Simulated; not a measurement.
# What HF and r²SCAN cost for LiBSi2H3Br

LiBSi2H3Br has 8 atoms, and is taken here as neutral and with spin multiplicity 1. A run at the r²SCAN-D4/def2-SVP level (106 basis functions) finished in 3.6 s, on 2 threads of an Arm Neoverse V2. Every run below took under ten seconds.

Neighbour distances include: B–Br 2.10 Å, Li–Br 2.50 Å, Si–Si 2.21 Å, B–Si 1.98 Å. Single points, run with an electronic-structure code. Each one ran with 2 threads of an Arm Neoverse V2.

| Method | Basis | Energy (hartree) | Wall time | Notes |
| --- | --- | --- | --- | --- |
| r²SCAN-D4 | def2-SVP (106 functions) | −3186.57347 | 3.6 s | no search from other starts |
| HF | STO-3G (49 functions) | −3149.22689 | 0.58 s |  |

No ratio is drawn from the two times, since the runs differ in settings.

The r²SCAN-D4/def2-SVP run was launched with `dft run input.yaml --threads 2 --pin off --max-ram 4350MiB --events-out events.jsonl --progress --plain --runs-dir runs`.

Times are wall-clock times, each measured once on a host shared with other jobs, which makes it rough. The times of the program are those of a development build of December 2026. Unless noted, its times include a search for a lower state from other starts. Results belong to these settings; their convergence is not shown here.
